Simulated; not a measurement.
# The cost of calculations on AuPHOF3

AuPHOF3 (SMILES [OH][Au-][P+](F)(F)F) has 7 atoms, and is taken here as neutral and with spin multiplicity 1. A run at the CCSD(T)/def2-TZVPP level (236 basis functions) needed 7.6 min, on 4 threads of an Arm Neoverse V2. Every run below took under ten minutes.

Neighbour distances: Au–P 2.15 Å, Au–O 1.95 Å, P–F 1.55 Å, O–H 0.96 Å. Single points, computed with an electronic-structure code. Settings: core potential. Each run used 4 threads of an Arm Neoverse V2.

| Method | Basis | Energy (hartree) | Correlation energy (hartree) | HOMO–LUMO gap (eV) | Dipole (D) | Wall time | Notes |
| --- | --- | --- | --- | --- | --- | --- | --- |
| BLYP-D4 | def2-TZVPP (236 functions) | −852.75332 | – | 4.06 | – | 2.1 s |  |
| revPBE-D4 | def2-TZVPP (236 functions) | −852.69174 | – | 4.09 | – | 2.0 s |  |
| B97M-V | def2-TZVPP (236 functions) | −852.54719 | – | 4.47 | – | 8.5 s |  |
| r²SCAN-D4 | def2-TZVPP (236 functions) | −852.67338 | – | 4.54 | 2.90 | 5.5 s | also forces |
| BHLYP-D4 | def2-TZVPP (236 functions) | −852.49706 | – | 8.38 | – | 3.4 s |  |
| HSE06-D4 | def2-TZVPP (236 functions) | −852.27020 | – | 5.48 | – | 3.5 s |  |
| PBE0-D4 | def2-TZVPP (236 functions) | −852.29230 | – | 6.24 | – | 3.0 s |  |
| B2PLYP | def2-TZVPP (236 functions) | −852.32449 | – | – | – | 6.0 s | 9 frozen orbitals |
| MP2 | def2-QZVPP (416 functions) | −851.62225 | −1.98481 | – | – | 19 s | 9 frozen orbitals |
| RPA@PBE | def2-TZVPP (236 functions) | −852.03652 | −2.53266 | – | – | 6.5 s | 9 frozen orbitals |
| CCSD(T) | def2-TZVPP (236 functions) | −851.41030 | −1.80498 | – | – | 7.6 min | 9 frozen orbitals |

With matching settings and hardware, B2PLYP/def2-TZVPP took about 2.8 times as long as BLYP-D4/def2-TZVPP, RPA@PBE/def2-TZVPP about 3.1 times and CCSD(T)/def2-TZVPP about 220 times. No ratio to BLYP-D4/def2-TZVPP is drawn for r²SCAN-D4/def2-TZVPP or MP2/def2-QZVPP, since the runs differ in settings.

The CCSD(T)/def2-TZVPP run was launched with `dft run in.yaml --threads 4 --pin off --events-out ev --progress --plain --max-ram 10444MiB`.

Times are wall-clock times, each measured once on a shared host, where other jobs can slow it. The program was a development build of December 2026, and later builds may differ in speed. Unless noted, its times include a search for a lower state from other starts. The results hold for the settings shown, and need not be converged.
